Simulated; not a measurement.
# Timings for C2H3FSSi: LDA, CCSD(T) and more

C2H3FSSi (SMILES F[SiH]1CC1=S) has 8 atoms, and is taken here as neutral and with spin multiplicity 1. A run at the CCSD(T)/def2-TZVPP level (219 basis functions) needed 82 s, on 2 threads of an Intel Xeon Platinum 8488C (Sapphire Rapids). Every run below took under five minutes.

Neighbour distances include: Si–F 1.59 Å, C–S 1.60 Å, Si–C 1.83 to 1.85 Å, C–C 1.51 Å. Single points, computed with an electronic-structure code. Each run used 2 threads of an Intel Xeon Platinum 8488C (Sapphire Rapids).

| Method | Basis | Energy (hartree) | Correlation energy (hartree) | HOMO–LUMO gap (eV) | Dipole (D) | Wall time | Notes |
| --- | --- | --- | --- | --- | --- | --- | --- |
| LDA | def2-TZVPP (219 functions) | −861.75039 | – | 1.29 | – | 1.6 s |  |
| revPBE-D4 | def2-TZVPP (219 functions) | −865.46051 | – | 1.37 | – | 2.5 s |  |
| B97M-V | def2-TZVPP (219 functions) | −865.41986 | – | 1.75 | – | 7.5 s |  |
| r²SCAN-D4 | def2-TZVPP (219 functions) | −865.48855 | – | 1.61 | 2.11 | 4.4 s | also forces |
| BHLYP-D4 | def2-TZVPP (219 functions) | −865.54367 | – | 5.45 | – | 3.4 s |  |
| HSE06-D4 | def2-TZVPP (219 functions) | −865.15772 | – | 2.58 | – | 3.6 s |  |
| PBE0-D4 | def2-TZVPP (219 functions) | −865.18011 | – | 3.36 | – | 3.2 s |  |
| PBE-QIDH | def2-TZVPP (219 functions) | −864.97595 | – | – | – | 7.5 s | 13 frozen orbitals |
| MP2 | aug-cc-pVDZ (150 functions) | −864.08774 | −0.71370 | – | – | 6.0 s | 13 frozen orbitals; no search from other starts; also forces |
| RPA@PBE | def2-TZVPP (219 functions) | −864.76764 | −1.37442 | – | – | 6.5 s | 13 frozen orbitals |
| CCSD(T) | def2-TZVPP (219 functions) | −864.38384 | −0.92602 | – | – | 82 s | 13 frozen orbitals |

At the same numerical settings on the same kind of machine, PBE-QIDH/def2-TZVPP took about 4.8 times as long as LDA/def2-TZVPP, RPA@PBE/def2-TZVPP about 4.2 times and CCSD(T)/def2-TZVPP about 53 times. No ratio to LDA/def2-TZVPP is drawn for r²SCAN-D4/def2-TZVPP or MP2/aug-cc-pVDZ, since the runs differ in settings.

The CCSD(T)/def2-TZVPP run was launched with `dft run in.yaml --threads 2 --pin off --events-out ev --progress --plain --max-ram 4352MiB`.

Times are wall-clock times, each measured once on a shared host, where other jobs can slow it. The times of the program are those of a development build of December 2026. Unless noted, its times include a search for a lower state from other starts. Results belong to these settings; their convergence is not shown here.
